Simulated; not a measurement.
# The cost of calculations on SiPH5O2

SiPH5O2 (SMILES O=[SiH]O.P) has 9 atoms, and is taken here as neutral and with spin multiplicity 1. A run at the r²SCAN-D4/def2-SVP level (89 basis functions) finished in 1.8 s, on 1 thread of an Intel Xeon at 2.7 GHz. Every run below took under ten seconds.

Neighbour distances: Si–O 1.50 to 1.61 Å, P–H 1.38 to 1.39 Å, Si–H 1.45 Å, O–H 0.96 Å. No bond of normal length joins SiH2O2 and PH3, which come within 2.67 Å. Single points, computed with an electronic-structure code. Each one ran with 1 thread of an Intel Xeon at 2.7 GHz.

| Method | Basis | Energy (hartree) | HOMO–LUMO gap (eV) | Wall time | Notes |
| --- | --- | --- | --- | --- | --- |
| r²SCAN-D4 | def2-SVP (89 functions) | −783.86440 | 5.21 | 1.8 s | no search from other starts |
| HF | STO-3G (33 functions) | −773.00022 | – | 0.25 s |  |

No cost ratio is given, since the runs differ in settings.

The r²SCAN-D4/def2-SVP run was launched with `dft run input.yaml --threads 1 --pin off --max-ram 2610MiB --events-out events.jsonl --progress --plain --runs-dir runs`.

Times are wall-clock times, each measured once on a host shared with other jobs, which makes it rough. The times of the program are those of a development build of December 2026. Unless noted, its times include a search for a lower state from other starts. Results belong to these settings; their convergence is not shown here.
